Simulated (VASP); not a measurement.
# CoCl2 at 3 levels of theory: results, times and hardware

The system is a crystal of composition CoCl2. A run at the PBE0 level (6 atoms, 3×3×5 k mesh) finished in 25 min in VASP, with 8 MPI ranks on an Intel Xeon Platinum 8559C (Emerald Rapids).

Cell: 6 atoms, space group P4_2/mnm, edges of 5.863, 5.863 and 3.854 Å, angles of 90°, 22.08 Å³ per atom. Single points with forces, stress and populations, run with VASP 6.6.1. Settings: a 4×4×6 k mesh; spin-polarised. Each run used 1 MPI rank on an Intel Xeon.
- PBE+U (plane waves to 600 eV with PAW (Cl, Co); U = 4.14 eV on Co): 4.4 min; gap 2.47 eV, pressure −2.7 GPa, largest force 0.139 eV/Å, net moment 6.00 μB
- r²SCAN (plane waves to 660 eV with PAW (Cl, Co)): 14 min; gap 1.60 eV, pressure −5.4 GPa, largest force 0.142 eV/Å, net moment 0.00 μB

No ratio is drawn from the two times, since the runs differ in settings. The time of r²SCAN includes a first step with PBE, which took 4.2 min.

Another cell: 6 atoms, space group P4_2/mnm, edges of 5.838, 5.838 and 3.872 Å, angles of 90°, 21.99 Å³ per atom. Single point with forces, stress and populations, computed with VASP 6.6.1. Settings: plane waves to 520 eV with PAW (Cl, Co); a 3×3×5 k mesh; spin-polarised. PBE0 took 25 min with 8 MPI ranks on an Intel Xeon Platinum 8559C (Emerald Rapids). Result: gap 4.88 eV, pressure −4.1 GPa, largest force 0.159 eV/Å.

The time of PBE0 includes a first step with PBE, which took 26 s.

Each step of the PBE0 run was launched with `mpirun -np 8 vasp_std > vasp.out`.

Times are wall-clock times, each measured once on a shared host, where other jobs can slow it. Gaps are read on the k mesh, which can miss the band edges. The results hold for the settings shown, and need not be converged.
